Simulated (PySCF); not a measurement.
# C4HClF3N: results and run times by method

C4HClF3N (SMILES N#CC(Cl)=CC(F)(F)F) has 10 atoms, and is taken here as neutral and with spin multiplicity 1. An NMR calculation at the PBE0/pcSseg-1 level (165 basis functions) finished in 27 s in PySCF, on 1 thread of an Arm Neoverse N1. Every run below took under a minute.

Neighbour distances include: C–Cl 1.72 Å, C–F 1.34 Å, C–N 1.14 Å, C–C 1.34 to 1.50 Å. NMR calculations, computed with PySCF 2.14.0 (with in-house routines). Settings: density fitting. Hardware for each run: 1 thread of an Arm Neoverse N1.

| Method | Basis | Mean C shielding (ppm) | Mean H shielding (ppm) | HOMO–LUMO gap (eV) | Wall time | Notes |
| --- | --- | --- | --- | --- | --- | --- |
| KT3 | def2-SVP (135 functions) | 77.3 | 25.55 | 4.07 | 34 s | also field gradients and a triplet excitation |
| PBE0 | pcSseg-1 (165 functions) | 56.5 | 24.87 | 6.06 | 27 s |  |

No cost ratio is given, since the runs differ in settings.

Each time is the wall time of a single run on a shared host, where other jobs can slow it. Results belong to these settings; their convergence is not shown here.
